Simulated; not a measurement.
The cost of calculations on C5H8F2S

C5H8F2S (SMILES CCC(=S)CC(F)F) has 16 atoms, and is taken here as neutral and with spin multiplicity 1. A run at the CCSD(T)/def2-SVP level (156 basis functions) took 63 s, on 4 threads of an Arm Neoverse V1. Every run below took under five minutes.

Neighbour distances: C–S 1.63 Å, C–F 1.36 Å, C–C 1.50 to 1.54 Å, C–H 1.10 to 1.11 Å. Single points, run with an electronic-structure code. Each one ran with 4 threads of an Arm Neoverse V1.

Method   Basis                       Energy (hartree)  Correlation energy (hartree)  Wall time  Notes
MP2      def2-TZVPP (371 functions)  −792.07336        −1.50976                      15 s       12 frozen orbitals
CCSD(T)  def2-SVP (156 functions)    −791.25785        −1.29469                      63 s       12 frozen orbitals

No cost ratio is given, since the runs differ in settings.

Another geometry was used too. Neighbour distances: C–S 1.62 Å, C–F 1.35 Å, C–C 1.49 to 1.53 Å, C–H 1.09 to 1.10 Å. Single point, computed with an electronic-structure code. Settings: def2-SVP (156 functions); no search from other starts. r²SCAN-D4 took 2.4 s on 4 threads of an Arm Neoverse V1. Result: energy −792.56374 hartree.

The CCSD(T)/def2-SVP run was launched with:
    dft run input.yaml --threads 4 --pin off --max-ram 7830MiB --events-out events.jsonl --progress --plain --runs-dir runs

Times are wall-clock times, each measured once on a shared host, where other jobs can slow it. The program was a development build of December 2026, and later builds may differ in speed. Unless noted, its times include a search for a lower state from other starts. Results belong to these settings; their convergence is not shown here.
